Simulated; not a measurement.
BSnSiH6Cl at 2 levels of theory: results, times and hardware

BSnSiH6Cl has 10 atoms, and is taken here as neutral and with spin multiplicity 1. A run at the r²SCAN-D4/def2-SVP level (106 basis functions) finished in 2.5 s, on 2 threads of an AMD EPYC 7R43 (Zen 3).

Neighbour distances include: Sn–Cl 2.36 Å, B–Sn 2.73 Å, B–Si 1.97 Å, Sn–H 1.95 Å. Single points, run with an electronic-structure code. Each run used 2 threads of an AMD EPYC 7R43 (Zen 3).

Method     Basis                     Energy (hartree)  HOMO–LUMO gap (eV)  Wall time  Notes
r²SCAN-D4  def2-SVP (106 functions)  −992.17427        2.78                2.5 s      no search from other starts; core potential
HF         STO-3G (56 functions)     −6731.33731       –                   0.60 s

No ratio is drawn from the two times, since the runs differ in settings.

The r²SCAN-D4/def2-SVP run was launched with:
    dft run input.yaml --threads 2 --pin off --max-ram 4350MiB --events-out events.jsonl --progress --plain --runs-dir runs

Each time is the wall time of a single run on a shared host, where other jobs can slow it. The program was a development build of December 2026, and later builds may differ in speed. Unless noted, its times include a search for a lower state from other starts. Results belong to these settings; their convergence is not shown here.
